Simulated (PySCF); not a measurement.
# EuNH3F3: results and run times by method

EuNH3F3 has 8 atoms, and is taken here as neutral and with spin multiplicity 1. A run at the CAM-B3LYP level (104 basis functions) finished in 7.1 s in PySCF, on 2 threads of an Arm Neoverse V1, building on an earlier run.

Neighbour distances: Eu–F 2.07 Å, Eu–N 2.56 Å, N–H 1.02 Å. Single points with forces, computed with PySCF 2.14.0. Settings: Eu lcecp-1-SVP with ECP52, F def2-SVP, N def2-SVP, H def2-SVP (104 functions); density fitting; 6 f electrons in the core, outside the multiplicity; started from an earlier run. Hardware for each run: 2 threads of an Arm Neoverse V1.

| Method | Energy (hartree) | HOMO–LUMO gap (eV) | Dipole (D) | Wall time |
| --- | --- | --- | --- | --- |
| BLYP | −391.34757 | 5.70 | 5.59 | 6.0 s |
| CAM-B3LYP | −391.29384 | 10.62 | 5.70 | 7.1 s |

No cost ratio is given, because of a start from an earlier run.

The CAM-B3LYP run was launched with `OMP_NUM_THREADS=2 python run.py`.

Times are wall-clock times, each measured once on a host shared with other jobs, which makes it rough. The results hold for the settings shown, and need not be converged.
